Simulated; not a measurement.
# The cost of calculations on Pd2S2

Pd2S2 has 4 atoms, and is taken here with a charge of +1 and with spin multiplicity 2. A run at the PBE0-D4/def2-TZVP level (154 basis functions) finished in 14 s, on 4 threads of an Arm Neoverse V1, building on an earlier run.

Neighbour distances: Pd–Pd 2.77 Å, Pd–S 2.21 Å. Single points, computed with an electronic-structure code. Settings: def2-TZVP (154 functions); unrestricted; no search from other starts; core potential; started from an earlier run. Each one ran with 4 threads of an Arm Neoverse V1.

| Method | Energy (hartree) | Wall time |
| --- | --- | --- |
| PBE-D4 | −1051.73359 | 4.9 s |
| r²SCAN-D4 | −1052.04996 | 11 s |
| PBE0-D4 | −1051.69005 | 14 s |

No ratio to PBE-D4 is drawn for r²SCAN-D4 or PBE0-D4, because of a start from an earlier run. ⟨S²⟩ of the unrestricted determinant reaches 1.65, against 0.75 for a pure spin state.

The PBE0-D4 run was launched with `dft run in.yaml --threads 4 --pin off --events-out ev --progress --plain --max-ram 3916MiB`.

Times are wall-clock times, each measured once on a host shared with other jobs, which makes it rough. The times of the program are those of a development build of December 2026. The results hold for the settings shown, and need not be converged.
